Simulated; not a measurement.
# How long does CCSD(T) take for CH10AlNSi2?

CH10AlNSi2 (SMILES [SiH3][CH2][AlH][NH][SiH3]) has 15 atoms, and is taken here as neutral and with spin multiplicity 1. A run at the CCSD(T)/def2-SVP level (132 basis functions) finished in 9.9 s, on 4 threads of an Arm Neoverse V1. Every run below took under a minute.

Neighbour distances include: Si–N 1.74 Å, Si–C 1.88 Å, Al–N 1.79 Å, Al–C 1.95 Å. Single points, computed with an electronic-structure code. Hardware for each run: 4 threads of an Arm Neoverse V1.
- MP2 (def2-TZVPP, 328 functions; 17 frozen orbitals): 6.9 s; energy −918.78671 hartree, correlation energy −0.72705 hartree
- CCSD(T) (def2-SVP, 132 functions; 17 frozen orbitals): 9.9 s; energy −918.33225 hartree, correlation energy −0.67647 hartree

No ratio is drawn from the two times, since the runs differ in settings.

Another geometry was used too. Neighbour distances include: Si–N 1.74 Å, Si–C 1.90 Å, Al–N 1.80 Å, Al–C 1.99 Å. Single point, run with an electronic-structure code. Settings: def2-SVP (132 functions); no search from other starts. r²SCAN-D4 took 1.9 s on 4 threads of an Arm Neoverse V1. Result: energy −919.86396 hartree.

The CCSD(T)/def2-SVP run was launched with `dft run input.yaml --threads 4 --pin off --max-ram 7830MiB --events-out events.jsonl --progress --plain --runs-dir runs`.

Times are wall-clock times, each measured once on a host shared with other jobs, which makes it rough. The times of the program are those of a development build of December 2026. Unless noted, its times include a search for a lower state from other starts. Results belong to these settings; their convergence is not shown here.
